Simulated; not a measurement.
# InGeSiH2 at 2 levels of theory: results, times and hardware

InGeSiH2 has 5 atoms, and is taken here with a charge of +1 and with spin multiplicity 1. A run at the r²SCAN-D4/def2-SVP level (86 basis functions) took 4.8 s, on 1 thread of an Arm Neoverse N1. Every run below took under ten seconds.

Neighbour distances: In–Ge 2.96 Å, Ge–Si 2.43 Å, Ge–H 1.72 Å. Single points, computed with an electronic-structure code. Hardware for each run: 1 thread of an Arm Neoverse N1.
- r²SCAN-D4 (def2-SVP, 86 functions; no search from other starts; core potential): 4.8 s; energy −2557.19601 hartree, HOMO–LUMO gap 1.44 eV
- HF (STO-3G, 56 functions): 1.8 s; energy −8021.09991 hartree

No ratio is drawn from the two times, since the runs differ in settings.

The r²SCAN-D4/def2-SVP run was launched with `dft run input.yaml --threads 1 --pin off --max-ram 2610MiB --events-out events.jsonl --progress --plain --runs-dir runs`.

Times are wall-clock times, each measured once on a shared host, where other jobs can slow it. The program was a development build of December 2026, and later builds may differ in speed. Unless noted, its times include a search for a lower state from other starts. Results belong to these settings; their convergence is not shown here.
